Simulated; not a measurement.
What LDA and CCSD(T) cost for C3H3NO

C3H3NO (SMILES NC=C=C=O) has 8 atoms, and is taken here as neutral and with spin multiplicity 1. A run at the CCSD(T)/def2-TZVPP level (197 basis functions) finished in 93 s, on 2 threads of an Arm Neoverse V1. Every run below took under five minutes.

Neighbour distances include: C–O 1.17 Å, C–N 1.34 Å, C–C 1.28 to 1.34 Å, N–H 1.00 to 1.01 Å. Single points, run with an electronic-structure code. Each one ran with 2 threads of an Arm Neoverse V1.

Method     Basis                       Energy (hartree)  Correlation energy (hartree)  HOMO–LUMO gap (eV)  Dipole (D)  Wall time  Notes
LDA        def2-TZVPP (197 functions)  −244.11150        –                             3.02                –           1.2 s
BLYP-D4    def2-TZVPP (197 functions)  −246.10230        –                             3.10                –           2.0 s
B97M-V     def2-TZVPP (197 functions)  −246.11982        –                             3.62                –           8.5 s
r²SCAN-D4  def2-TZVPP (197 functions)  −246.01538        –                             3.45                5.49        4.7 s      also forces
BHLYP-D4   def2-TZVPP (197 functions)  −246.00009        –                             7.25                –           2.6 s
HSE06-D4   def2-TZVPP (197 functions)  −245.85199        –                             4.36                –           3.0 s
PBE0-D4    def2-TZVPP (197 functions)  −245.86414        –                             5.13                –           2.7 s
B2PLYP     def2-TZVPP (197 functions)  −245.95511        –                             –                   –           5.5 s      5 frozen orbitals
MP2        def2-QZVPP (375 functions)  −245.66499        −0.95929                      –                   –           19 s       5 frozen orbitals
RPA@PBE    def2-TZVPP (197 functions)  −246.02858        −1.39106                      –                   –           5.0 s      5 frozen orbitals
CCSD(T)    def2-TZVPP (197 functions)  −245.64433        −0.94939                      –                   –           93 s       5 frozen orbitals

With matching settings and hardware, B2PLYP/def2-TZVPP took about 4.6 times as long as LDA/def2-TZVPP, RPA@PBE/def2-TZVPP about 4.2 times and CCSD(T)/def2-TZVPP about 78 times. No ratio to LDA/def2-TZVPP is drawn for r²SCAN-D4/def2-TZVPP or MP2/def2-QZVPP, since the runs differ in settings.

The CCSD(T)/def2-TZVPP run was launched with:
    dft run in.yaml --threads 2 --pin off --events-out ev --progress --plain --max-ram 4352MiB

Each time is the wall time of a single run on a host shared with other jobs, which makes it rough. The times of the program are those of a development build of December 2026. Unless noted, its times include a search for a lower state from other starts. The results hold for the settings shown, and need not be converged.
